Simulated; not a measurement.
# Timings for CH5AlSiZn: HF and r²SCAN

CH5AlSiZn has 9 atoms, and is taken here as neutral and with spin multiplicity 1. A run at the r²SCAN-D4/def2-SVP level (106 basis functions) finished in 2.9 s, on 2 threads of an Intel Xeon Platinum 8259CL (Cascade Lake). Every run below took under ten seconds.

Neighbour distances include: Zn–Al 2.50 Å, Al–Si 2.46 Å, Si–C 1.89 Å, Al–C 2.06 Å. Single points, run with an electronic-structure code. Each run used 2 threads of an Intel Xeon Platinum 8259CL (Cascade Lake).
- r²SCAN-D4 (def2-SVP, 106 functions; no search from other starts): 2.9 s; energy −2351.78726 hartree, HOMO–LUMO gap 2.09 eV
- HF (STO-3G, 46 functions): 2.1 s; energy −2322.04666 hartree

No cost ratio is given, since the runs differ in settings.

The r²SCAN-D4/def2-SVP run was launched with `dft run input.yaml --threads 2 --pin off --max-ram 4350MiB --events-out events.jsonl --progress --plain --runs-dir runs`.

Times are wall-clock times, each measured once on a shared host, where other jobs can slow it. The program was a development build of December 2026, and later builds may differ in speed. Unless noted, its times include a search for a lower state from other starts. The results hold for the settings shown, and need not be converged.
